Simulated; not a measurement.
# CH6NO2V at 11 levels of theory: results, times and hardware

CH6NO2V (SMILES [CH3][V]([NH2])(=[O])[OH]) has 11 atoms, and is taken here as neutral and with spin multiplicity 1. A run at the CCSD(T)/def2-TZVPP level (272 basis functions) took 8.1 min, on 4 threads of an Arm Neoverse V1.

Neighbour distances include: V–O 1.56 to 1.77 Å, V–N 1.82 Å, V–C 2.02 Å, O–H 0.96 Å. Single points, computed with an electronic-structure code. Hardware for each run: 4 threads of an Arm Neoverse V1.

| Method | Basis | Energy (hartree) | Correlation energy (hartree) | HOMO–LUMO gap (eV) | Dipole (D) | Wall time | Notes |
| --- | --- | --- | --- | --- | --- | --- | --- |
| BLYP-D4 | def2-TZVPP (272 functions) | −1191.18038 | – | 3.60 | – | 3.8 s |  |
| revPBE-D4 | def2-TZVPP (272 functions) | −1191.02977 | – | 3.65 | – | 3.6 s |  |
| B97M-V | def2-TZVPP (272 functions) | −1190.87061 | – | 4.13 | – | 16 s |  |
| r²SCAN-D4 | def2-TZVPP (272 functions) | −1191.02106 | – | 4.02 | 1.93 | 8.0 s | also forces |
| HSE06-D4 | def2-TZVPP (272 functions) | −1190.63799 | – | 5.34 | – | 5.0 s |  |
| PBE0-D4 | def2-TZVPP (272 functions) | −1190.65819 | – | 6.14 | – | 4.9 s |  |
| ωB97X-V | def2-TZVPP (272 functions) | −1190.91331 | – | 10.91 | – | 12 s |  |
| B2PLYP | def2-TZVPP (272 functions) | −1190.82982 | – | – | – | 12 s | 9 frozen orbitals |
| MP2 | def2-QZVPP (501 functions) | −1190.16056 | −1.63473 | – | – | 38 s | 9 frozen orbitals |
| RPA@PBE | def2-TZVPP (272 functions) | −1190.63028 | −2.24498 | – | – | 11 s | 9 frozen orbitals |
| CCSD(T) | def2-TZVPP (272 functions) | −1190.05882 | −1.56159 | – | – | 8.1 min | 9 frozen orbitals |

With matching settings and hardware, B2PLYP/def2-TZVPP took about 3.1 times as long as BLYP-D4/def2-TZVPP, RPA@PBE/def2-TZVPP about 2.9 times and CCSD(T)/def2-TZVPP about 130 times. No ratio to BLYP-D4/def2-TZVPP is drawn for r²SCAN-D4/def2-TZVPP or MP2/def2-QZVPP, since the runs differ in settings.

The CCSD(T)/def2-TZVPP run was launched with `dft run in.yaml --threads 4 --pin off --events-out ev --progress --plain --max-ram 10444MiB`.

Each time is the wall time of a single run on a host shared with other jobs, which makes it rough. The program was a development build of December 2026, and later builds may differ in speed. Unless noted, its times include a search for a lower state from other starts. The results hold for the settings shown, and need not be converged.
